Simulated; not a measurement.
# Mo11Si24 at 3 levels of theory: results, times and hardware

The system is a supercell of composition Mo11Si24. A run at the r²SCAN level (35 atoms, 3×3×2 k mesh) needed 23 s, on 8 threads of an Intel Xeon Platinum 8259CL (Cascade Lake).

Cell: 35 atoms, edges of 9.093, 9.093 and 13.640 Å, angles of 138.6°, 138.6° and 60°, 13.97 Å³ per atom. Single points with forces, computed with an electronic-structure code. Settings: a 3×3×2 k mesh; no spin polarisation. Each one ran with 8 threads of an Intel Xeon Platinum 8259CL (Cascade Lake).

| Method | Basis | Gap (eV) | Largest force (eV/Å) | Wall time |
| --- | --- | --- | --- | --- |
| LDA | PAW (an earlier set), 420 eV | none | 0.230 | 12 s |
| PBEsol | PAW (an earlier set), 420 eV | none | 0.125 | 11 s |
| r²SCAN | PAW (an earlier set), 500 eV | none | 0.160 | 23 s |

No ratio to LDA is drawn for r²SCAN, since the runs differ in settings.

The r²SCAN run was launched with `dft run input.yaml --threads 8 --pin off --max-ram 18841MiB --backend cpu --events-out ev --progress --plain --runs-dir out`.

Each time is the wall time of a single run on a host shared with other jobs, which makes it rough. The times of the program are those of a development build of December 2026. The 3×3×2 mesh is coarse, and a denser one would cost more. Results belong to these settings; their convergence is not shown here.
